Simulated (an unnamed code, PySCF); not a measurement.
CHS: results and run times by method

CHS (SMILES [CH-]=S) has 3 atoms, and is taken here with a charge of −1 and with spin multiplicity 1. A run at the CCSD(T)/jun-cc-pV(T+d)Z level (101 basis functions) needed 11 s in PySCF, on 1 thread of an AMD EPYC 7B13 (Zen 3).

Neighbour distances: C–S 1.68 Å, C–H 1.13 Å. Single points, run with PySCF 2.14.0 (with in-house routines). Settings: jun-cc-pV(T+d)Z (101 functions). Hardware for each run: 1 thread of an AMD EPYC 7B13 (Zen 3).

Method   Energy (hartree)  Correlation energy (hartree)  HOMO–LUMO gap (eV)  Wall time  Notes
HF       −435.93212        –                             6.86                0.25 s     density fitting
MP2      −436.26851        −0.33635                      –                   1.4 s      6 frozen orbitals
CCSD(T)  −436.31334        −0.38118                      –                   11 s       6 frozen orbitals

No ratio to HF is drawn for MP2 or CCSD(T), since the runs differ in settings. MP2 gives 88 % of the correlation energy of CCSD(T).

Neighbour distances at the start: C–S 1.70 Å, C–H 1.14 Å. Geometry optimisation, run with the unnamed code. Settings: def2-TZVPD (92 functions). ωB97M-V result: energy −436.82580 hartree.

The ωB97M-V/def2-TZVPD run was launched with:
    dft run input.yaml --threads 1 --pin off --max-ram 2560MiB --backend cpu --events-out ev --progress --plain --runs-dir out

Each time is the wall time of a single run on a shared host, where other jobs can slow it. The results hold for the settings shown, and need not be converged.
